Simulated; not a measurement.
CH4CrO3 at 10 levels of theory: results, times and hardware

CH4CrO3 has 9 atoms, and is taken here as neutral and with spin multiplicity 1. A run at the CCSD(T)/def2-TZVP level (193 basis functions) took 2.6 min, on 4 threads of an Arm Neoverse V1, building on an earlier run.

Neighbour distances: Cr–O 1.76 to 1.77 Å, Cr–C 1.60 Å, O–H 0.97 to 0.99 Å, C–H 1.11 Å. Single points, computed with an electronic-structure code. Settings: def2-TZVP (193 functions); no search from other starts; started from an earlier run. Each run used 4 threads of an Arm Neoverse V1.

Method        Energy (hartree)  Correlation energy (hartree)  HOMO–LUMO gap (eV)  Dipole (D)  Wall time  Notes
PBE-D4        −1310.32142       –                             3.11                1.61        2.7 s      also forces
revPBE-D4     −1310.66288       –                             3.13                –           2.3 s
r²SCAN-D4     −1310.64881       –                             3.37                –           4.4 s
HF            −1307.95435       –                             11.88               –           5.5 s
CAM-B3LYP-D4  −1310.70680       –                             8.08                –           3.6 s
PBE0-D4       −1310.24968       –                             5.53                –           3.1 s
ωB97M-V       −1310.58296       –                             10.14               –           11 s
PBE-QIDH      −1310.09058       –                             –                   –           6.5 s      9 frozen orbitals
RPA@PBE       −1310.07340       −2.25887                      –                   –           5.0 s      9 frozen orbitals
CCSD(T)       −1309.55610       −1.60174                      –                   –           2.6 min    9 frozen orbitals

No ratio to PBE-D4 is drawn for the higher levels, since the runs differ in settings. The T1 diagnostic reaches 0.078, so coupled cluster is less dependable here than usual.

The CCSD(T) run was launched with:
    dft run in.yaml --threads 4 --pin off --events-out ev --progress --plain --max-ram 3916MiB

Each time is the wall time of a single run on a host shared with other jobs, which makes it rough. The times of the program are those of a development build of December 2026. The results hold for the settings shown, and need not be converged.
